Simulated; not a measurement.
# The cost of calculations on C2H6AlF

C2H6AlF has 10 atoms, and is taken here with a charge of −1 and with spin multiplicity 2. A run at the CCSD(T)/def2-SVP level (90 basis functions) needed 20 s, on 1 thread of an Intel Xeon Platinum 8375C (Ice Lake). Every run below took under a minute.

Neighbour distances: Al–F 1.73 Å, Al–C 2.03 Å, C–H 1.11 Å. Single points, run with an electronic-structure code. Settings: def2-SVP (90 functions); unrestricted. Each run used 1 thread of an Intel Xeon Platinum 8375C (Ice Lake).

| Method | Energy (hartree) | Correlation energy (hartree) | Wall time | Notes |
| --- | --- | --- | --- | --- |
| PBE | −421.60584 | – | 3.0 s |  |
| HF | −420.44016 | – | 1.4 s |  |
| B3LYP | −421.98655 | – | 3.6 s |  |
| MP2 | −420.98658 | −0.54642 | 1.6 s | 8 frozen orbitals |
| CCSD(T) | −421.04228 | −0.60213 | 20 s | 8 frozen orbitals |

No ratio to PBE is drawn for B3LYP, MP2 or CCSD(T), because of different settings or searches for a lower state. MP2 gives 91 % of the correlation energy of CCSD(T).

The CCSD(T) run was launched with `dft run run.yaml --threads 1 --pin off --max-ram 3480MiB --events-out events.jsonl --progress --plain --runs-dir runs`.

Each time is the wall time of a single run on a shared host, where other jobs can slow it. The program was a development build of December 2026, and later builds may differ in speed. Unless noted, its times include a search for a lower state from other starts. The results hold for the settings shown, and need not be converged.
